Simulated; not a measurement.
# C5H6Cl2Si: results and run times by method

C5H6Cl2Si (SMILES Cl[SiH](Cl)C1=CC=CC1) has 14 atoms, and is taken here as neutral and with spin multiplicity 1. A run at the CCSD(T)/def2-SVP level (154 basis functions) took 36 s, on 4 threads of an Arm Neoverse V2. Every run below took under a minute.

Neighbour distances include: Si–Cl 2.08 Å, Si–C 1.84 Å, C–C 1.35 to 1.52 Å, Si–H 1.48 Å. Single points, computed with an electronic-structure code. Hardware for each run: 4 threads of an Arm Neoverse V2.

| Method | Basis | Energy (hartree) | Correlation energy (hartree) | HOMO–LUMO gap (eV) | Dipole (D) | Wall time | Notes |
| --- | --- | --- | --- | --- | --- | --- | --- |
| PBE0 | def2-SVPD (226 functions) | −1402.96470 | – | 5.48 | 2.97 | 7.8 s | also forces |
| MP2 | def2-TZVPP (365 functions) | −1402.24505 | −1.28886 | – | – | 13 s | 20 frozen orbitals |
| CCSD(T) | def2-SVP (154 functions) | −1401.44602 | −1.11993 | – | – | 36 s | 20 frozen orbitals |

No ratio to PBE0/def2-SVPD is drawn for MP2/def2-TZVPP or CCSD(T)/def2-SVP, since the runs differ in settings.

Another geometry was used too. Neighbour distances include: Si–Cl 2.02 Å, Si–C 1.87 Å, C–C 1.34 to 1.50 Å, Si–H 1.46 Å. Single point, run with an electronic-structure code. Settings: def2-SVP (154 functions); no search from other starts. r²SCAN-D4 took 2.4 s on 4 threads of an Arm Neoverse V2. Result: energy −1403.39348 hartree.

The CCSD(T)/def2-SVP run was launched with `dft run input.yaml --threads 4 --pin off --max-ram 7830MiB --events-out events.jsonl --progress --plain --runs-dir runs`.

Each time is the wall time of a single run on a shared host, where other jobs can slow it. The times of the program are those of a development build of December 2026. Unless noted, its times include a search for a lower state from other starts. The results hold for the settings shown, and need not be converged.
